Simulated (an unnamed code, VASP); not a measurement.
# What r²SCAN cost for TlB3P4

The system is a crystal of composition TlB3P4. A relaxation of cell and atoms at the r²SCAN+rVV10 level (8 atoms, 6×6×6 k mesh) finished in 18 s in the unnamed code, on 4 threads of an Intel Xeon 6975P-C (Granite Rapids).

Starting cell: 8 atoms, space group I4/mmm, edges of 5.711 Å, angles of 129.4°, 129.4° and 74.3°, 13.54 Å³ per atom. Relaxation of cell and atoms, computed with the unnamed code. Settings: plane waves to 500 eV with PAW; a 6×6×6 k mesh; no spin polarisation. r²SCAN+rVV10 took 18 s on 4 threads of an Intel Xeon 6975P-C (Granite Rapids). Result: relaxed volume 13.90 Å³/atom, no gap.

The cell is the same as at the start above. Single point with forces, stress and fields on a grid, computed with VASP 6.6.1. Settings: plane waves to 500 eV with PAW (B, P, Tl_d); a 6×6×6 k mesh; no spin polarisation; PBEsol. Result: no gap, pressure 0.0 GPa.

The r²SCAN+rVV10 run was launched with `dft run input.yaml --threads 4 --pin off --max-ram 4608MiB --backend cpu --events-out ev --progress --plain --runs-dir out`.

Times are wall-clock times, each measured once on a host shared with other jobs, which makes it rough. The unnamed code was a development build of December 2026, and later builds may differ in speed. Results belong to these settings; their convergence is not shown here.
